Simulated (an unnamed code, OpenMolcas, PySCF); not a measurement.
What PBE and full CI cost for CHS

CHS (SMILES [CH]=S) has 3 atoms, and is taken here as neutral and with spin multiplicity 4, which need not be its ground state. A run at the full CI/STO-3G level (15 basis functions) took 0.42 s in the unnamed code, on 1 thread of an Arm Neoverse V1.

Neighbour distances: C–S 1.56 Å, C–H 1.08 Å. Single points, run with the unnamed code. Settings: STO-3G (15 functions); unrestricted. Each one ran with 1 thread of an Arm Neoverse V1.

Method    Energy (hartree)  Correlation energy (hartree)  Wall time  Notes
PBE       −431.51639        –                             1.8 s
revPBE    −431.67549        –                             1.8 s
r²SCAN    −431.73117        –                             5.4 s
HF        −430.97959        –                             0.14 s
HSE06     −431.58148        –                             1.6 s
PBE0      −431.59116        –                             1.1 s
ωB97M-V   −431.78612        –                             14 s
B2PLYP    −431.54503        –                             1.5 s      6 frozen orbitals
MP2       −431.01071        −0.03112                      0.16 s     6 frozen orbitals
RPA@PBE   −431.06322        −0.09495                      2.7 s      6 frozen orbitals
CCSD(T)   −431.02544        −0.04585                      0.22 s     6 frozen orbitals
CCSDT     −431.02561        −0.04602                      0.44 s     6 frozen orbitals
CCSDT(Q)  −431.02562        −0.04603                      0.54 s     6 frozen orbitals
CCSDTQ    −431.02562        −0.04603                      13 s       6 frozen orbitals
full CI   −431.02560        –                             0.42 s     6 frozen orbitals

No ratio to PBE is drawn for the higher levels, because of different settings or searches for a lower state. CCSDTQ lies 0.18 millihartree below CCSD(T).

The geometry is the same as above. Single points, run with PySCF 2.14.0. Settings: STO-6G (15 functions); unrestricted. Each one ran with 1 thread of an Arm Neoverse V1.

Method   Energy (hartree)  Correlation energy (hartree)  Dipole (D)  Notes
PBE      −434.91323        –                             0.61
r²SCAN   −435.13065        –                             0.47
B3LYP    −435.15481        –                             0.59
B2PLYP   −434.93274        –                             –           6 frozen orbitals
MP2      −434.38201        −0.03151                      –           6 frozen orbitals
CISD     −434.39603        −0.04553                      –           6 frozen orbitals
CCSD(T)  −434.39701        −0.04651                      –           6 frozen orbitals
CCSDT    −434.39718        −0.04668                      –           6 frozen orbitals

CCSDT lies 0.17 millihartree below CCSD(T).

The geometry is the same as above. Single points, computed with OpenMolcas 26.06. Settings: STO-3G (15 functions). Hardware for each run: 1 thread of an Arm Neoverse V1.

Method   Energy (hartree)  Dipole (D)  Notes
PBE      −431.51639        0.58        unrestricted
r²SCAN   −431.73116        0.44        unrestricted
HF       −430.97959        0.12        unrestricted
PBE0     −431.59116        0.45        unrestricted
CCSD(T)  −431.02542        –           6 frozen orbitals; restricted open-shell

The full CI/STO-3G run was launched with:
    dft run run.yaml --threads 1 --pin off --max-ram 2610MiB --events-out events.jsonl --progress --plain --runs-dir runs

Each time is the wall time of a single run on a host shared with other jobs, which makes it rough. The unnamed code was a development build of December 2026, and later builds may differ in speed. Unless noted, its times include a search for a lower state from other starts. The results hold for the settings shown, and need not be converged.
